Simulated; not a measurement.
# Timings for CH3OTe: PBE, CCSD(T) and more

CH3OTe has 6 atoms, and is taken here with a charge of −1 and with spin multiplicity 1. A run at the CCSD(T)/def2-TZVPPD level (187 basis functions) finished in 51 s, on 2 threads of an Intel Xeon 6975P-C (Granite Rapids). Every run below took under a minute.

Neighbour distances: Te–O 1.88 Å, C–Te 2.17 Å, C–H 1.09 Å. Single points, computed with an electronic-structure code. Settings: def2-TZVPPD (187 functions); core potential. Hardware for each run: 2 threads of an Intel Xeon 6975P-C (Granite Rapids).
- PBE-D4: 2.2 s; energy −383.08394 hartree
- r²SCAN-D4: 3.8 s; energy −383.25730 hartree
- B3LYP-D4: 3.2 s; energy −383.31649 hartree
- PBE0-D4: 2.2 s; energy −383.09467 hartree, HOMO–LUMO gap 2.81 eV
- ωB97M-V: 8.0 s; energy −383.13562 hartree
- CCSD(T) (6 frozen orbitals): 51 s; energy −382.42154 hartree, correlation energy −0.93069 hartree

At the same numerical settings on the same kind of machine, r²SCAN-D4 took about 1.7 times as long as PBE-D4, ωB97M-V about 3.7 times and CCSD(T) about 23 times. The highest filled level lies above zero in at least one run, where the extra charge is then held only by the finite basis.

The CCSD(T) run was launched with `dft run in.yaml --threads 2 --pin off --events-out ev --progress --plain --max-ram 4352MiB`.

Times are wall-clock times, each measured once on a host shared with other jobs, which makes it rough. The times of the program are those of a development build of December 2026. Unless noted, its times include a search for a lower state from other starts. The results hold for the settings shown, and need not be converged.
